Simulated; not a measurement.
# Gd2CF2 at 2 levels of theory: results, times and hardware

The system is a slab of composition Gd2CF2. A run at the r²SCAN level (5 atoms, 9×9×1 k mesh) needed 33 s, on 4 threads of an Arm Neoverse V2. Every run below took under five minutes.

Cell: 5 atoms, edges of 3.617, 3.617 and 34.000 Å, angles of 90°, 90° and 120°. Single points with forces, stress, bands on a path, populations and fields on a grid, computed with an electronic-structure code. Settings: a 9×9×1 k mesh.

| Method | Basis | Gap (eV) | Largest force (eV/Å) | Net moment (μB) | Wall time | Hardware | Notes |
| --- | --- | --- | --- | --- | --- | --- | --- |
| PBE-D3(BJ)+SOC | fully relativistic PAW, 420 eV | 0.72 | 0.022 | – | 94 s | 4 threads, Intel Xeon 6975P-C (Granite Rapids) | noncollinear spin |
| r²SCAN | PAW, 500 eV | 0.91 | 0.104 | 14.00 | 33 s | 4 threads, Arm Neoverse V2 | spin-polarised |

No ratio is drawn from the two times, since the runs differ in hardware and settings.

The r²SCAN run was launched with `dft run input.yaml --threads 4 --pin off --max-ram 10240MiB --backend cpu --events-out ev --progress --plain --runs-dir out`.

Each time is the wall time of a single run on a shared host, where other jobs can slow it. The program was a development build of December 2026, and later builds may differ in speed. With spin, its times can include a search for a lower state. Gaps lie between the cell's highest filled and lowest empty level on the k mesh. Some runs may not have reached the lowest state. Results belong to these settings; their convergence is not shown here.
